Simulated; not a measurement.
K3InP2 at 2 levels of theory: results, times and hardware

The system is a crystal of composition K3InP2. A relaxation of cell and atoms at the r²SCAN+rVV10 level (6 atoms, 6×6×4 k mesh) took 22 s, on 2 threads of an AMD EPYC 9R45 (Zen 5).

Starting cell: 6 atoms, space group P-3m1, edges of 4.982, 4.982 and 7.229 Å, angles of 90°, 90° and 120°, 25.90 Å³ per atom. Relaxation of cell and atoms, computed with an electronic-structure code. Settings: plane waves to 500 eV with PAW; a 6×6×4 k mesh; no spin polarisation. r²SCAN+rVV10 took 22 s on 2 threads of an AMD EPYC 9R45 (Zen 5). Result: relaxed volume 26.06 Å³/atom, no gap.

Starting cell: 6 atoms, space group P1, edges of 4.964, 5.012 and 7.246 Å, angles of 90.4°, 88.9° and 120.3°, 25.93 Å³ per atom. Relaxation of cell and atoms, computed with an electronic-structure code. Settings: plane waves to 420 eV with PAW; a 6×6×4 k mesh; no spin polarisation. PBEsol took 4.2 min on 2 threads of an AMD EPYC 9R45 (Zen 5). Result: relaxed volume 32.34 Å³/atom, no gap.

The r²SCAN+rVV10 run was launched with:
    dft run input.yaml --threads 2 --pin off --max-ram 2211MiB --backend cpu --events-out ev --progress --plain --runs-dir out

Times are wall-clock times, each measured once on a shared host, where other jobs can slow it. The program was a development build of December 2026, and later builds may differ in speed. The results hold for the settings shown, and need not be converged.
